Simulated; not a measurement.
# BaCa2O3 at 2 levels of theory: results, times and hardware

The system is a crystal of composition BaCa2O3. A run at the r²SCAN level (6 atoms, 10×10×10 k mesh) needed 21 s, on 2 threads of an AMD EPYC 7R43 (Zen 3). Every run below took under a minute.

Cell: 6 atoms, space group I4/mmm, edges of 8.011 Å, angles of 153.8°, 153.8° and 37.4°, 16.69 Å³ per atom. Single points with forces, stress and bands on a path, computed with an electronic-structure code. Settings: a 10×10×10 k mesh; no spin polarisation. Hardware for each run: 2 threads of an AMD EPYC 7R43 (Zen 3).
- PBE (plane waves to 420 eV with PAW): 8.5 s; gap 2.08 eV, pressure 1.7 GPa, largest force 0.030 eV/Å
- r²SCAN (plane waves to 500 eV with PAW): 21 s; gap 2.50 eV, pressure 0.0 GPa, largest force 0.001 eV/Å

No cost ratio is given, since the runs differ in settings.

The r²SCAN run was launched with `dft run input.yaml --threads 2 --pin off --max-ram 3686MiB --backend cpu --events-out ev --progress --plain --runs-dir out`.

Times are wall-clock times, each measured once on a host shared with other jobs, which makes it rough. The times of the program are those of a development build of December 2026. Gaps are read on the k mesh, which can miss the band edges. The results hold for the settings shown, and need not be converged.
